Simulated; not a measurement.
# What PBE and HSE06 cost for Cu2ZnSiSe4

The system is a crystal of composition Cu2ZnSiSe4. A run at the HSE06 level (16 atoms, 2×2×2 k mesh) took 2.1 min, on one NVIDIA H100 GPU and 2 threads of an AMD EPYC 7R13 (Zen 3). Every run below took under five minutes.

Cell: 16 atoms, space group Pmn2_1, edges of 7.741, 6.771 and 6.450 Å, angles of 90°, 21.13 Å³ per atom. Single points with forces, stress and bands on a path, run with an electronic-structure code. Settings: no spin polarisation. Each one ran with one NVIDIA H100 GPU and 2 threads of an AMD EPYC 7R13 (Zen 3).

| Method | Basis | k mesh | Gap (eV) | Pressure (GPa) | Largest force (eV/Å) | Wall time | Notes |
| --- | --- | --- | --- | --- | --- | --- | --- |
| PBE | PAW, 420 eV | 4×4×4 | 0.52 | 2.3 | 0.140 | 39 s | also fields on a grid |
| r²SCAN | PAW, 500 eV | 4×4×4 | 0.92 | 0.0 | 0.005 | 25 s |  |
| HSE06 | PAW, 420 eV | 2×2×2 | 1.70 | 1.0 | 0.307 | 2.1 min |  |
| PBE0 | PAW, 420 eV | 2×2×2 | 2.38 | 0.9 | 0.316 | 2.1 min | also fields on a grid |

No ratio to PBE is drawn for r²SCAN, HSE06 or PBE0, since the runs differ in settings.

Starting cell: 16 atoms, space group Pmn2_1, edges of 7.839, 6.838 and 6.512 Å, angles of 90°, 21.82 Å³ per atom. Relaxation of cell and atoms, run with an electronic-structure code. Settings: plane waves to 500 eV with PAW; a 4×4×4 k mesh; no spin polarisation. r²SCAN took 80 s on one NVIDIA H100 GPU and 2 threads of an AMD EPYC 7R13 (Zen 3). Result: relaxed volume 21.13 Å³/atom, gap 0.92 eV.

Each time is the wall time of a single run on a shared host, where other jobs can slow it. Other jobs may have used the GPU too. The program was a development build of December 2026, and later builds may differ in speed. Gaps are read on the k mesh, which can miss the band edges. Results belong to these settings; their convergence is not shown here.
